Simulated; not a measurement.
C4H4F2N2: results and run times by method

C4H4F2N2 (SMILES FCc1cn[nH]c1F) has 12 atoms, and is taken here as neutral and with spin multiplicity 1. A run at the r²SCAN-D4/def2-SVP level (132 basis functions) took 1.4 s, on 4 threads of an Arm Neoverse V1. Every run below took under ten seconds.

Neighbour distances include: C–F 1.33 to 1.37 Å, N–N 1.33 Å, C–N 1.31 to 1.35 Å, C–C 1.37 to 1.49 Å. Single points, run with an electronic-structure code. Each run used 4 threads of an Arm Neoverse V1.

Method     Basis                     Energy (hartree)  Wall time  Notes
r²SCAN-D4  def2-SVP (132 functions)  −463.39887        1.4 s      no search from other starts
HF         STO-3G (44 functions)     −455.45540        0.16 s

No ratio is drawn from the two times, since the runs differ in settings.

The r²SCAN-D4/def2-SVP run was launched with:
    dft run input.yaml --threads 4 --pin off --max-ram 7830MiB --events-out events.jsonl --progress --plain --runs-dir runs

Each time is the wall time of a single run on a shared host, where other jobs can slow it. The program was a development build of December 2026, and later builds may differ in speed. Unless noted, its times include a search for a lower state from other starts. The results hold for the settings shown, and need not be converged.
